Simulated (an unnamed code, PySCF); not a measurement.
# The cost of calculations on C3H5Br

C3H5Br has 9 atoms, and is taken here as neutral and with spin multiplicity 1. A run at the LC-ωPBE/cc-pVTZ level (203 basis functions) took 31 s in PySCF, on 1 thread of an Intel Xeon Platinum 8259CL (Cascade Lake).

Neighbour distances: C–Br 1.82 Å, C–C 1.45 to 1.66 Å, C–H 1.09 to 1.10 Å. Single points, computed with PySCF 2.14.0 (with in-house routines). Settings: density fitting. Each one ran with 1 thread of an Intel Xeon Platinum 8259CL (Cascade Lake).

| Method | Basis | Energy (hartree) | HOMO–LUMO gap (eV) | Dipole (D) | Wall time |
| --- | --- | --- | --- | --- | --- |
| LDA | ma-def2-TZVP (187 functions) | −2686.82976 | 5.03 | 1.72 | 17 s |
| LC-ωPBE | cc-pVTZ (203 functions) | −2691.08696 | 12.37 | 1.80 | 31 s |
| ωB97X-D3(BJ) | ma-def2-TZVP (187 functions) | −2691.45360 | 10.30 | 1.85 | 10 s |

No ratio to LDA/ma-def2-TZVP is drawn for LC-ωPBE/cc-pVTZ or ωB97X-D3(BJ)/ma-def2-TZVP, because of different settings or possibly different loads on the hosts.

Another geometry was used too. Neighbour distances: C–Br 1.93 Å, C–C 1.49 to 1.50 Å, C–H 1.08 Å. Single point, computed with the unnamed code. Settings: def2-SVP (99 functions); no search from other starts. r²SCAN-D4 result: energy −2690.96935 hartree.

The r²SCAN-D4/def2-SVP run was launched with `dft run input.yaml --threads 1 --pin off --max-ram 2610MiB --events-out events.jsonl --progress --plain --runs-dir runs`.

Times are wall-clock times, each measured once on a host shared with other jobs, which makes it rough. The unnamed code was a development build of December 2026. The results hold for the settings shown, and need not be converged.
